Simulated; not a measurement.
# What r²SCAN and CCSD(T) cost for C4H9ClGe

C4H9ClGe (SMILES C=[C](C)[GeH]([CH3])[Cl]) has 15 atoms, and is taken here as neutral and with spin multiplicity 1. A run at the CCSD(T)/def2-SVP level (151 basis functions) finished in 44 s, on 4 threads of an Arm Neoverse V1. Every run below took under a minute.

Neighbour distances include: Ge–Cl 2.20 Å, Ge–C 1.96 Å, C–C 1.34 to 1.51 Å, Ge–H 1.54 Å. Single points, computed with an electronic-structure code. Each run used 4 threads of an Arm Neoverse V1.

| Method | Basis | Energy (hartree) | Correlation energy (hartree) | Wall time | Notes |
| --- | --- | --- | --- | --- | --- |
| MP2 | def2-TZVPP (340 functions) | −2692.81398 | −1.12506 | 13 s | 18 frozen orbitals |
| CCSD(T) | def2-SVP (151 functions) | −2692.10498 | −1.01088 | 44 s | 18 frozen orbitals |

No ratio is drawn from the two times, since the runs differ in settings.

Another geometry was used too. Neighbour distances include: Ge–Cl 2.12 Å, Ge–C 1.98 Å, C–C 1.32 to 1.49 Å, Ge–H 1.53 Å. Single point, run with an electronic-structure code. Settings: def2-SVP (151 functions); no search from other starts. r²SCAN-D4 took 2.6 s on 4 threads of an Arm Neoverse V1. Result: energy −2694.42188 hartree.

The CCSD(T)/def2-SVP run was launched with `dft run input.yaml --threads 4 --pin off --max-ram 7830MiB --events-out events.jsonl --progress --plain --runs-dir runs`.

Each time is the wall time of a single run on a shared host, where other jobs can slow it. The program was a development build of December 2026, and later builds may differ in speed. Unless noted, its times include a search for a lower state from other starts. The results hold for the settings shown, and need not be converged.
